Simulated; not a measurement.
# What PBE and HSE06 cost for Si31F

The system is a supercell of composition Si31F with a charge of +1 per cell. A run at the HSE06 level (32 atoms, 1×1×1 shifted k mesh) finished in 24 s, on 8 threads of an Arm Neoverse V1, building on an earlier run. Every run below took under a minute.

Cell: 32 atoms, edges of 9.474 Å, angles of 109.5°, 20.46 Å³ per atom. Single points with forces, computed with an electronic-structure code. Settings: a 1×1×1 shifted k mesh; no spin polarisation. Each one ran with 8 threads of an Arm Neoverse V1.
- LDA (plane waves to 420 eV with PAW (an earlier set)): 3.9 s; gap 1.24 eV, largest force 0.358 eV/Å
- PBE (plane waves to 550 eV with PAW (an earlier set)): 5.5 s; gap 1.23 eV, largest force 0.009 eV/Å
- r²SCAN (plane waves to 500 eV with PAW (an earlier set)): 6.9 s; gap 1.30 eV, largest force 0.513 eV/Å
- HSE06 (plane waves to 420 eV with PAW (an earlier set); started from an earlier run; also populations and analysis of states): 24 s; gap 1.62 eV, largest force 0.570 eV/Å

No ratio to PBE is drawn for r²SCAN or HSE06, since the runs differ in settings. From LDA to HSE06 the gap goes from 1.24 to 1.62 eV. At one k point in this cell, the results of HSE06 may be off.

The HSE06 run was launched with `dft run input.yaml --threads 8 --pin off --max-ram 18841MiB --backend cpu --events-out ev --progress --plain --runs-dir out`.

Times are wall-clock times, each measured once on a host shared with other jobs, which makes it rough. The program was a development build of December 2026, and later builds may differ in speed. Gaps lie between the cell's highest filled and lowest empty level on the k mesh. The 1×1×1 mesh is coarse, and a denser one would cost more. The results hold for the settings shown, and need not be converged.
